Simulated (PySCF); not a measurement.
# How long does ωB97X take for C4H12NP?

C4H12NP (SMILES C[N][P+](C)(C)C) has 18 atoms, and is taken here with a charge of +1 and with spin multiplicity 2. A run at the ωB97X-D3(BJ)/ma-def2-TZVP level (288 basis functions) needed 34 s in PySCF, on 1 thread of an Arm Neoverse V2. Every run below took under a minute.

Neighbour distances: P–N 1.67 Å, C–P 1.79 to 1.80 Å, C–N 1.42 Å, C–H 1.10 to 1.11 Å. Single points, run with PySCF 2.14.0 (with in-house routines). Settings: unrestricted; density fitting. Hardware for each run: 1 thread of an Arm Neoverse V2.

| Method | Basis | Energy (hartree) | Wall time | Notes |
| --- | --- | --- | --- | --- |
| LDA | pcseg-2 (352 functions) | −552.36356 | 46 s |  |
| ωB97X-D3(BJ) | ma-def2-TZVP (288 functions) | −555.81213 | 34 s | continuum solvent, acetonitrile |

No cost ratio is given, since the runs differ in settings.

Times are wall-clock times, each measured once on a shared host, where other jobs can slow it. Results belong to these settings; their convergence is not shown here.
